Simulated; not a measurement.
# CH2KLiSSe: results and run times by method

CH2KLiSSe has 7 atoms, and is taken here as neutral and with spin multiplicity 1. A run at the r²SCAN-D4/def2-SVP level (107 basis functions) took 2.6 s, on 2 threads of an Arm Neoverse V1. Every run below took under ten seconds.

Neighbour distances include: C–Se 1.80 Å, Li–Se 2.49 Å, K–S 3.07 Å, C–S 1.67 Å. Single points, computed with an electronic-structure code. Each run used 2 threads of an Arm Neoverse V1.
- r²SCAN-D4 (def2-SVP, 107 functions; no search from other starts): 2.6 s; energy −3445.93010 hartree
- HF (STO-3G, 52 functions): 0.32 s; energy −3405.79692 hartree

No ratio is drawn from the two times, since the runs differ in settings.

The r²SCAN-D4/def2-SVP run was launched with `dft run input.yaml --threads 2 --pin off --max-ram 4350MiB --events-out events.jsonl --progress --plain --runs-dir runs`.

Each time is the wall time of a single run on a shared host, where other jobs can slow it. The program was a development build of December 2026, and later builds may differ in speed. Unless noted, its times include a search for a lower state from other starts. Results belong to these settings; their convergence is not shown here.
